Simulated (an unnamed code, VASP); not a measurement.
# OsSn at 2 levels of theory: results, times and hardware

The system is a crystal of composition OsSn. A relaxation of cell and atoms at the r²SCAN level (2 atoms, 14×14×14 k mesh) finished in 37 s in the unnamed code, on 1 thread of an Arm Neoverse V1.

Starting cell: 2 atoms, space group Pm-3m, edges of 3.229 Å, angles of 90°, 16.83 Å³ per atom. Relaxation of cell and atoms, computed with the unnamed code. Settings: plane waves to 500 eV with PAW; a 14×14×14 k mesh; no spin polarisation. r²SCAN took 37 s on 1 thread of an Arm Neoverse V1. Result: relaxed volume 16.76 Å³/atom, no gap.

Starting cell: 2 atoms, space group Pm-3m, edges of 3.255 Å, angles of 90°, 17.25 Å³ per atom. Relaxation of cell and atoms, run with VASP 6.6.1. Settings: plane waves to 600 eV with PAW (Os, Sn_d); an 18×18×18 k mesh; no spin polarisation; PBE. Result: relaxed volume 17.23 Å³/atom, no gap.

The r²SCAN run was launched with `dft run input.yaml --threads 1 --pin off --max-ram 2560MiB --backend cpu --events-out ev --progress --plain --runs-dir out`.

Each time is the wall time of a single run on a host shared with other jobs, which makes it rough. The times of the unnamed code are those of a development build of December 2026. Results belong to these settings; their convergence is not shown here.
